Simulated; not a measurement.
C8H21N3Si at 7 levels of theory: results, times and hardware

C8H21N3Si has 33 atoms, and is taken here as neutral and with spin multiplicity 1. A run at the RPA@PBE/def2-SVP level (277 basis functions) needed 30 s, on 4 threads of an Intel Xeon at 2.5 GHz, building on an earlier run.

Neighbour distances include: Si–N 1.73 to 1.74 Å, Si–C 1.87 Å, C–N 1.45 Å, C–C 1.34 to 1.53 Å. Single points, computed with an electronic-structure code. Settings: no search from other starts. Each run used 4 threads of an Intel Xeon at 2.5 GHz.

Method     Basis                      Energy (hartree)  Correlation energy (hartree)  HOMO–LUMO gap (eV)  Wall time  Notes
PBE-D4     def2-SVP (277 functions)   −770.09162        –                             3.93                12 s       started from an earlier run
r²SCAN-D4  def2-TZVP (504 functions)  −771.19367        –                             4.33                38 s       started from an earlier run
HF         6-31G (154 functions)      −767.24469        –                             13.57               7.0 s
B3LYP-D4   6-31G (154 functions)      −771.18392        –                             5.87                12 s
PBE0-D4    def2-SVP (277 functions)   −770.19616        –                             6.30                21 s       started from an earlier run
MP2        def2-SVP (277 functions)   −768.80942        −1.73213                      –                   28 s       16 frozen orbitals; started from an earlier run
RPA@PBE    def2-SVP (277 functions)   −769.83196        −2.84903                      –                   30 s       16 frozen orbitals; started from an earlier run

With matching settings and hardware, B3LYP-D4/6-31G took about 1.6 times as long as HF/6-31G. No ratio to HF/6-31G is drawn for PBE0-D4/def2-SVP, MP2/def2-SVP or RPA@PBE/def2-SVP, since the runs differ in settings.

The RPA@PBE/def2-SVP run was launched with:
    dft run in.yaml --threads 4 --pin off --events-out ev --progress --plain --max-ram 6963MiB

Each time is the wall time of a single run on a host shared with other jobs, which makes it rough. The program was a development build of December 2026, and later builds may differ in speed. The results hold for the settings shown, and need not be converged.
